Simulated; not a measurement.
# How long does PBE0 take for CHNaSiTe?

CHNaSiTe has 5 atoms, and is taken here as neutral and with spin multiplicity 3, which need not be its ground state. A run at the PBE0/def2-TZVPD level (183 basis functions) needed 38 s, on 1 thread of an Arm Neoverse V1.

Neighbour distances include: Si–Te 2.67 Å, Na–Te 3.25 Å, C–Te 2.10 Å, Na–Si 2.79 Å. Single points, run with an electronic-structure code. Settings: unrestricted. Each run used 1 thread of an Arm Neoverse V1.
- r²SCAN-D4 (def2-SVP, 78 functions; no search from other starts; core potential): 6.9 s; energy −758.29252 hartree
- HF (STO-3G, 51 functions): 1.2 s; energy −7030.48246 hartree

No ratio is drawn from the two times, since the runs differ in settings.

Another geometry was used too. Neighbour distances include: Si–Te 2.72 Å, Na–Te 2.86 Å, C–Te 2.26 Å, Na–Si 3.18 Å. Single point, run with an electronic-structure code. Settings: def2-TZVPD (183 functions); unrestricted; core potential. PBE0 took 38 s on 1 thread of an Arm Neoverse V1. Result: energy −758.19787 hartree.

The PBE0/def2-TZVPD run was launched with `dft run input.yaml --threads 1 --pin off --max-ram 2610MiB --events-out events.jsonl --progress --plain --runs-dir runs`.

Times are wall-clock times, each measured once on a shared host, where other jobs can slow it. The times of the program are those of a development build of December 2026. Unless noted, its times include a search for a lower state from other starts. The results hold for the settings shown, and need not be converged.
